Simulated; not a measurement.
# Timings for B4N4H8: r²SCAN and PBE0

B4N4H8 (SMILES BN1BNBNB1N) has 16 atoms, and is taken here as neutral and with spin multiplicity 3, which need not be its ground state. A run at the PBE0/def2-SVPD level (224 basis functions) needed 3.5 min, on 2 threads of an AMD EPYC (Zen 3).

Neighbour distances: B–N 1.41 to 1.48 Å, N–H 1.01 Å, B–H 1.21 Å. Single point, computed with an electronic-structure code. Settings: def2-SVPD (224 functions); unrestricted. PBE0 took 3.5 min on 2 threads of an AMD EPYC (Zen 3). Result: energy −322.72949 hartree.

Another geometry was used too. Neighbour distances: B–N 1.40 to 1.47 Å, N–H 1.00 to 1.01 Å, B–H 1.17 Å. Single point, run with an electronic-structure code. Settings: def2-SVP (152 functions); unrestricted; no search from other starts. r²SCAN-D4 took 27 s on 2 threads of an AMD EPYC (Zen 3). Result: energy −322.91861 hartree.

The PBE0/def2-SVPD run was launched with `dft run input.yaml --threads 2 --pin off --max-ram 5220MiB --events-out events.jsonl --progress --plain --runs-dir runs`.

Times are wall-clock times, each measured once on a shared host, where other jobs can slow it. The program was a development build of December 2026, and later builds may differ in speed. Unless noted, its times include a search for a lower state from other starts. The results hold for the settings shown, and need not be converged.
